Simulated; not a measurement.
# How long does CCSD(T) take for C5H10OS?

C5H10OS (SMILES CC(C)=C(S)CO) has 17 atoms, and is taken here as neutral and with spin multiplicity 1. A run at the CCSD(T)/def2-SVP level (152 basis functions) needed 1.8 min, on 2 threads of an Intel Xeon at 2.5 GHz (Skylake/Cascade Lake). Every run below took under five minutes.

Neighbour distances include: C–S 1.78 Å, C–O 1.42 Å, C–C 1.36 to 1.51 Å, S–H 1.36 Å. Single points, run with an electronic-structure code. Each one ran with 2 threads of an Intel Xeon at 2.5 GHz (Skylake/Cascade Lake).

| Method | Basis | Energy (hartree) | Correlation energy (hartree) | Wall time | Notes |
| --- | --- | --- | --- | --- | --- |
| MP2 | def2-TZVPP (368 functions) | −668.91337 | −1.27322 | 51 s | 11 frozen orbitals |
| CCSD(T) | def2-SVP (152 functions) | −668.32881 | −1.13156 | 1.8 min | 11 frozen orbitals |

No cost ratio is given, since the runs differ in settings.

Another geometry was used too. Neighbour distances include: C–S 1.78 Å, C–O 1.41 Å, C–C 1.33 to 1.51 Å, S–H 1.33 Å. Single point, run with an electronic-structure code. Settings: def2-SVP (152 functions); no search from other starts. r²SCAN-D4 took 6.0 s on 2 threads of an Intel Xeon at 2.5 GHz (Skylake/Cascade Lake). Result: energy −669.43109 hartree, HOMO–LUMO gap 4.60 eV.

The CCSD(T)/def2-SVP run was launched with `dft run input.yaml --threads 2 --pin off --max-ram 5220MiB --events-out events.jsonl --progress --plain --runs-dir runs`.

Each time is the wall time of a single run on a host shared with other jobs, which makes it rough. The program was a development build of December 2026, and later builds may differ in speed. Unless noted, its times include a search for a lower state from other starts. The results hold for the settings shown, and need not be converged.
